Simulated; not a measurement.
# The cost of calculations on CHOSe

CHOSe (SMILES [CH+]1O[Se]1) has 4 atoms, and is taken here with a charge of +1 and with spin multiplicity 1. A run at the CCSD(T)/def2-TZVPP level (124 basis functions) took 6.5 s, on 2 threads of an Intel Xeon Platinum 8488C (Sapphire Rapids).

Neighbour distances: Se–O 2.04 Å, C–Se 1.81 Å, C–O 1.23 Å, C–H 1.09 Å. Single points, computed with an electronic-structure code. Settings: def2-TZVPP (124 functions). Each one ran with 2 threads of an Intel Xeon Platinum 8488C (Sapphire Rapids).
- PBE-D4: 0.75 s; energy −2514.65418 hartree
- r²SCAN-D4: 1.4 s; energy −2515.05448 hartree
- B3LYP-D4: 1.0 s; energy −2515.16068 hartree
- PBE0-D4: 0.95 s; energy −2514.71275 hartree, HOMO–LUMO gap 3.57 eV
- ωB97M-V: 2.8 s; energy −2514.95508 hartree
- CCSD(T) (11 frozen orbitals): 6.5 s; energy −2513.48111 hartree, correlation energy −0.67998 hartree

With matching settings and hardware, ωB97M-V took about 2.0 times as long as r²SCAN-D4, and CCSD(T) about 4.7 times. No ratio to r²SCAN-D4 is drawn for PBE0-D4, because of a very short run.

The CCSD(T) run was launched with `dft run in.yaml --threads 2 --pin off --events-out ev --progress --plain --max-ram 4352MiB`.

Times are wall-clock times, each measured once on a host shared with other jobs, which makes it rough. The times of the program are those of a development build of December 2026. Unless noted, its times include a search for a lower state from other starts. The results hold for the settings shown, and need not be converged.
